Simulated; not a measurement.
S4: results and run times by method

S4 has 4 atoms, and is taken here as neutral and with spin multiplicity 5, which need not be its ground state. A run at the CCSD(T)/def2-TZVPP level (168 basis functions) finished in 67 s, on 4 threads of an Arm Neoverse V1, building on an earlier run.

Neighbour distances: S–S 1.89 Å. No bond of normal length joins S2 and S2, which come within 3.79 Å. Single points, computed with an electronic-structure code. Settings: unrestricted; no search from other starts. Hardware for each run: 4 threads of an Arm Neoverse V1.

Method      Basis                       Energy (hartree)  Correlation energy (hartree)  Wall time  Notes
BLYP-D4     def2-TZVP (148 functions)   −1592.81495       –                             1.9 s      started from an earlier run
PBE-D4      def2-TZVP (148 functions)   −1592.12543       –                             1.6 s      started from an earlier run
r²SCAN-D4   def2-TZVP (148 functions)   −1592.69048       –                             4.4 s      started from an earlier run
HF          STO-3G (36 functions)       −1572.64513       –                             0.30 s
HSE06-D4    def2-TZVP (148 functions)   −1592.21108       –                             3.7 s      started from an earlier run
PBE0-D4     def2-TZVP (148 functions)   −1592.23982       –                             2.8 s      started from an earlier run
r²SCANh-D4  def2-TZVP (148 functions)   −1592.68050       –                             5.5 s      started from an earlier run
MP2         def2-TZVP (148 functions)   −1590.78630       −0.61714                      1.8 s      20 frozen orbitals; started from an earlier run
RPA@PBE     def2-TZVP (148 functions)   −1591.17788       −1.06375                      2.4 s      20 frozen orbitals; started from an earlier run
CCSD(T)     def2-TZVPP (168 functions)  −1590.89083       −0.72149                      67 s       20 frozen orbitals; started from an earlier run

No ratio to PBE-D4/def2-TZVP is drawn for the higher levels, because of different settings or a start from an earlier run.

The CCSD(T)/def2-TZVPP run was launched with:
    dft run in.yaml --threads 4 --pin off --events-out ev --progress --plain --max-ram 3916MiB

Times are wall-clock times, each measured once on a host shared with other jobs, which makes it rough. The times of the program are those of a development build of December 2026. The results hold for the settings shown, and need not be converged.
